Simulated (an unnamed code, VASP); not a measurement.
# ZnGa17N18: results and run times by method

The system is a supercell of composition ZnGa17N18 with a charge of −1 per cell. A relaxation of the atoms at the r²SCAN level (36 atoms, 2×2×2 shifted k mesh) took 1.7 min in the unnamed code, on 8 threads of an Intel Xeon at 2.5 GHz (Skylake/Cascade Lake).

Starting cell: 36 atoms, edges of 7.567 Å, angles of 78.2°, 11.37 Å³ per atom. Relaxation of the atoms, computed with the unnamed code. Further output: fields on a grid. Settings: plane waves to 500 eV with PAW; a 2×2×2 shifted k mesh; no spin polarisation. r²SCAN took 1.7 min on 8 threads of an Intel Xeon at 2.5 GHz (Skylake/Cascade Lake). Result: gap 3.50 eV.

Another structure of this composition: 36 atoms, edges of 7.653 Å, angles of 78.2°, 11.76 Å³ per atom. Single point with forces and stress, run with VASP 6.6.1. Settings: plane waves to 520 eV with PAW (Ga_d, N, Zn); a 2×2×2 shifted k mesh; no spin polarisation; PBE. Result: largest force 0.038 eV/Å.

The r²SCAN run was launched with `dft run input.yaml --threads 8 --pin off --max-ram 20480MiB --backend cpu --events-out ev --progress --plain --runs-dir out`.

Times are wall-clock times, each measured once on a host shared with other jobs, which makes it rough. The times of the unnamed code are those of a development build of December 2026. Gaps lie between the cell's highest filled and lowest empty level on the k mesh. The results hold for the settings shown, and need not be converged.
